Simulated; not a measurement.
ZnBSiNH6: results and run times by method

ZnBSiNH6 has 10 atoms, and is taken here with a charge of −1 and with spin multiplicity 2. A run at the BHLYP-D3(BJ)-ATM/def2-TZVPD level (222 basis functions) took 26 s, on 4 threads of an Arm Neoverse V1.

Neighbour distances include: B–Si 2.02 Å, B–N 1.39 Å, Si–H 1.49 to 1.50 Å, N–H 1.01 Å. No bond of normal length joins BSiNH6 and Zn, which come within 3.09 Å. Single points with forces, run with an electronic-structure code. Settings: unrestricted. Each run used 4 threads of an Arm Neoverse V1.

Method            Basis                       Energy (hartree)  Wall time
BHLYP-D3(BJ)-ATM  def2-TZVPD (222 functions)  −2152.07417       26 s
LC-ωPBE           def2-SVP (107 functions)    −2151.28294       2.9 s

No ratio is drawn from the two times, since the runs differ in settings.

The BHLYP-D3(BJ)-ATM/def2-TZVPD run was launched with:
    dft run in.yaml --threads 4 --pin off --events-out ev --progress --plain --max-ram 10444MiB

Times are wall-clock times, each measured once on a host shared with other jobs, which makes it rough. The program was a development build of December 2026, and later builds may differ in speed. Unless noted, its times include a search for a lower state from other starts. The results hold for the settings shown, and need not be converged.
